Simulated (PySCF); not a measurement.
# C5H4OS at 3 levels of theory: results, times and hardware

C5H4OS (SMILES O=c1ccscc1) has 11 atoms, and is taken here as neutral and with spin multiplicity 1. A TDDFT calculation at the PBE0/def2-SVPD level (182 basis functions) finished in 35 s in PySCF, on 1 thread of an Arm Neoverse N1. Every run below took under a minute.

Neighbour distances: C–S 1.73 Å, C–O 1.22 Å, C–C 1.34 to 1.46 Å, C–H 1.08 Å. TDDFT calculations with polarisability, run with PySCF 2.14.0 (with in-house routines). Settings: density fitting. Each one ran with 1 thread of an Arm Neoverse N1.
- OPBE (def2-SVPD, 182 functions; 1 singlet and 5 triplets; Tamm–Dancoff; continuum solvent, acetonitrile): 24 s; lowest singlet excitation 3.54 eV, HOMO–LUMO gap 3.37 eV
- HSE06 (pcSseg-1, 146 functions; 3 singlets): 38 s; lowest singlet excitation 3.73 eV, HOMO–LUMO gap 4.66 eV
- PBE0 (def2-SVPD, 182 functions; 6 singlets and 2 triplets): 35 s; lowest singlet excitation 3.75 eV, HOMO–LUMO gap 5.38 eV

No ratio to OPBE/def2-SVPD is drawn for HSE06/pcSseg-1 or PBE0/def2-SVPD, since the runs differ in settings.

Each time is the wall time of a single run on a shared host, where other jobs can slow it. Results belong to these settings; their convergence is not shown here.
